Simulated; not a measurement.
# Timings for ScCu2Al: PBE and r²SCAN

The system is a crystal of composition ScCu2Al. A relaxation of cell and atoms at the r²SCAN level (4 atoms, 14×14×14 k mesh) finished in 67 s, on 1 thread of an Arm Neoverse V2.

Starting cell: 4 atoms, space group Fm-3m, edges of 4.357 Å, angles of 60°, 14.62 Å³ per atom. Relaxations of cell and atoms, run with an electronic-structure code. Settings: a 14×14×14 k mesh; no spin polarisation. Each run used 1 thread of an Arm Neoverse V2.

| Method | Basis | Relaxed volume (Å³/atom) | Gap (eV) | Wall time |
| --- | --- | --- | --- | --- |
| PBE | PAW, 420 eV | 14.99 | none | 27 s |
| r²SCAN | PAW, 500 eV | 14.60 | none | 67 s |

No ratio is drawn from the two times, since the runs differ in settings.

The r²SCAN run was launched with `dft run input.yaml --threads 1 --pin off --max-ram 2560MiB --backend cpu --events-out ev --progress --plain --runs-dir out`.

Times are wall-clock times, each measured once on a shared host, where other jobs can slow it. The program was a development build of December 2026, and later builds may differ in speed. Results belong to these settings; their convergence is not shown here.
